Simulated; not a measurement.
# Ti24CH2O50: results and run times by method

The system is a slab of composition Ti24CH2O50. A run at the HSE06-D3(BJ) level (77 atoms, 3×2×1 k mesh) took 57 s, on one NVIDIA H100 GPU and 4 threads of an AMD EPYC 7R13 (Zen 3).

Cell: 77 atoms, edges of 6.497, 8.877 and 27.775 Å, angles of 90°. Single points, computed with an electronic-structure code. Settings: a 3×2×1 k mesh; no spin polarisation. Hardware for each run: one NVIDIA H100 GPU and 4 threads of an AMD EPYC 7R13 (Zen 3).
- PBE (plane waves to 420 eV with PAW; also forces): 6.3 s; gap 1.70 eV, largest force 3.641 eV/Å
- r²SCAN (plane waves to 500 eV with PAW; also forces): 9.2 s; gap 1.98 eV, largest force 3.831 eV/Å
- HSE06-D3(BJ) (plane waves to 420 eV with PAW): 57 s; gap 3.04 eV

No ratio to PBE is drawn for r²SCAN or HSE06-D3(BJ), since the runs differ in settings. From PBE to HSE06-D3(BJ) the gap goes from 1.70 to 3.04 eV. The forces show that the atoms are well away from equilibrium.

Each time is the wall time of a single run on a shared host, where other jobs can slow it. Other jobs may have used the GPU too. The program was a development build of December 2026, and later builds may differ in speed. Gaps lie between the cell's highest filled and lowest empty level on the k mesh. Results belong to these settings; their convergence is not shown here.
